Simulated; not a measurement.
Timings for C4H5BO2: r²SCAN, CCSD(T) and more

C4H5BO2 (SMILES Bc1coc(O)c1) has 12 atoms, and is taken here as neutral and with spin multiplicity 1. A run at the CCSD(T)/def2-SVP level (123 basis functions) needed 58 s, on 2 threads of an Intel Xeon at 2.5 GHz (Skylake/Cascade Lake). Every run below took under a minute.

Neighbour distances include: C–O 1.33 to 1.36 Å, C–C 1.36 to 1.45 Å, B–C 1.53 Å, O–H 0.96 Å. Single points, computed with an electronic-structure code. Each run used 2 threads of an Intel Xeon at 2.5 GHz (Skylake/Cascade Lake).

Method   Basis                       Energy (hartree)  Correlation energy (hartree)  Wall time  Notes
MP2      def2-TZVPP (287 functions)  −330.06945        −1.18947                      35 s       7 frozen orbitals
CCSD(T)  def2-SVP (123 functions)    −329.53579        −1.03614                      58 s       7 frozen orbitals

No cost ratio is given, since the runs differ in settings.

Another geometry was used too. Neighbour distances include: C–O 1.34 to 1.36 Å, C–C 1.36 to 1.44 Å, B–C 1.53 Å, O–H 0.97 Å. Single point, run with an electronic-structure code. Settings: def2-SVP (123 functions); no search from other starts. r²SCAN-D4 took 7.9 s on 2 threads of an Intel Xeon at 2.5 GHz (Skylake/Cascade Lake). Result: energy −330.25858 hartree, HOMO–LUMO gap 3.12 eV.

The CCSD(T)/def2-SVP run was launched with:
    dft run input.yaml --threads 2 --pin off --max-ram 5220MiB --events-out events.jsonl --progress --plain --runs-dir runs

Each time is the wall time of a single run on a host shared with other jobs, which makes it rough. The times of the program are those of a development build of December 2026. Unless noted, its times include a search for a lower state from other starts. The results hold for the settings shown, and need not be converged.
